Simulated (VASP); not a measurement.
How long does r²SCAN take for TaS2?

The system is a crystal of composition TaS2. A run at the r²SCAN-D4 level (3 atoms, 4×4×2 k mesh) finished in 32 s in VASP, with 1 MPI rank on an Intel Xeon 6975P-C (Granite Rapids). Every run below took under a minute.

Cell: 3 atoms, space group P-3m1, edges of 3.383, 3.383 and 6.168 Å, angles of 90°, 90° and 120°, 20.38 Å³ per atom. Single points with forces and stress, computed with VASP 6.6.1. Settings: no spin polarisation. Each run used 1 MPI rank on an Intel Xeon 6975P-C (Granite Rapids).

Method     Basis                   k mesh  Gap (eV)  Pressure (GPa)  Largest force (eV/Å)  Wall time  Notes
PBE        PAW (S, Ta_pv), 500 eV  6×6×4   none      1.4             0.147                 19 s       also fields on a grid
revPBE     PAW (S, Ta_pv), 500 eV  6×6×4   none      3.2             0.199                 18 s       also fields on a grid
r²SCAN-D4  PAW (S, Ta_pv), 550 eV  4×4×2   none      −0.6            0.081                 32 s

No ratio to PBE is drawn for r²SCAN-D4, since the runs differ in settings. The time of r²SCAN-D4 includes a first step with PBE, which took 7.4 s.

Each step of the r²SCAN-D4 run was launched with:
    mpirun -np 1 vasp_std > vasp.out

Each time is the wall time of a single run on a host shared with other jobs, which makes it rough. The 4×4×2 mesh is coarse, and a denser one would cost more. The results hold for the settings shown, and need not be converged.
